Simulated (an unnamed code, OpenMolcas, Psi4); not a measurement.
# What PBE and CCSD(T) cost for CH2BF3O

CH2BF3O has 8 atoms, and is taken here with a charge of +1 and with spin multiplicity 2. A run at the CCSD(T)/def2-SVP level (94 basis functions) took 7.3 min in the unnamed code, on 1 thread of an Arm Neoverse V2. Every run below took under ten minutes.

Neighbour distances include: C–F 1.39 Å, C–O 1.38 Å, B–F 1.31 Å, B–C 1.60 Å. Single points, computed with the unnamed code. Settings: def2-SVP (94 functions); unrestricted. Each one ran with 1 thread of an Arm Neoverse V2.

| Method | Energy (hartree) | Correlation energy (hartree) | Wall time | Notes |
| --- | --- | --- | --- | --- |
| PBE | −437.83484 | – | 14 s |  |
| revPBE | −438.13669 | – | 16 s |  |
| r²SCAN | −438.06649 | – | 33 s |  |
| HF | −436.25024 | – | 11 s |  |
| B3LYP | −438.26150 | – | 21 s |  |
| PBE0 | −437.81625 | – | 22 s |  |
| ωB97M-V | −438.13165 | – | 3.7 min |  |
| B2PLYP | −437.89158 | – | 34 s | 6 frozen orbitals |
| MP2 | −437.15130 | −0.90106 | 11 s | 6 frozen orbitals |
| CCSD(T) | −437.21357 | −0.96333 | 7.3 min | 6 frozen orbitals |

No ratio to PBE is drawn for the higher levels, because of different settings or searches for a lower state. MP2 gives 94 % of the correlation energy of CCSD(T). The T1 diagnostic reaches 0.090, so coupled cluster is less dependable here than usual.

The geometry is the same as above. Single points, run with Psi4 1.11. Settings: def2-SVP (94 functions); unrestricted.

| Method | Energy (hartree) | Correlation energy (hartree) | Notes |
| --- | --- | --- | --- |
| revPBE | −438.13669 | – |  |
| r²SCAN | −438.06650 | – |  |
| HSE06 | −437.85582 | – |  |
| DSD-PBEP86 | −437.46950 | – | 6 frozen orbitals; density fitting for correlation |
| MP2 | −437.15130 | −0.90106 | 6 frozen orbitals |
| MP3 | −437.16767 | −0.91743 | 6 frozen orbitals |

The geometry is the same as above. Single points, run with OpenMolcas 26.06. Settings: def2-SVP (94 functions); unrestricted. Each run used 1 thread of an AMD EPYC 7R43 (Zen 3).

| Method | Energy (hartree) |
| --- | --- |
| PBE | −437.83484 |
| r²SCAN | −438.06649 |
| HF | −436.25024 |
| PBE0 | −437.81625 |

The CCSD(T) run was launched with `dft run molecule.yaml --threads 1 --pin off --max-ram 3480MiB --events-out events.jsonl --progress --plain --runs-dir runs`.

Each time is the wall time of a single run on a shared host, where other jobs can slow it. The times of the unnamed code are those of a development build of December 2026. Unless noted, its times include a search for a lower state from other starts. The results hold for the settings shown, and need not be converged.
